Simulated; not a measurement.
Timings for HBr3: PBE, CCSD(T) and more

HBr3 has 4 atoms, and is taken here as neutral and with spin multiplicity 1. A run at the CCSD(T)/def2-TZVPPD level (188 basis functions) needed 1.7 min, on 4 threads of an Arm Neoverse V1.

Neighbour distances: Br–Br 2.30 to 2.94 Å, Br–H 1.42 Å. Single points, run with an electronic-structure code. Settings: def2-TZVPPD (188 functions). Each one ran with 4 threads of an Arm Neoverse V1.

Method     Energy (hartree)  Correlation energy (hartree)  HOMO–LUMO gap (eV)  Wall time  Notes
PBE-D4     −7721.91008       –                             –                   1.9 s
r²SCAN-D4  −7723.01649       –                             –                   3.6 s
B3LYP-D4   −7723.15524       –                             –                   3.1 s
PBE0-D4    −7722.17154       –                             4.80                3.3 s
ωB97M-V    −7722.62444       –                             –                   9.0 s
CCSD(T)    −7718.71268       −0.89868                      –                   1.7 min    27 frozen orbitals

On like hardware and at like settings, r²SCAN-D4 took about 2.0 times as long as PBE-D4, ωB97M-V about 4.9 times and CCSD(T) about 54 times.

The CCSD(T) run was launched with:
    dft run in.yaml --threads 4 --pin off --events-out ev --progress --plain --max-ram 9574MiB

Each time is the wall time of a single run on a shared host, where other jobs can slow it. The program was a development build of December 2026, and later builds may differ in speed. Unless noted, its times include a search for a lower state from other starts. The results hold for the settings shown, and need not be converged.
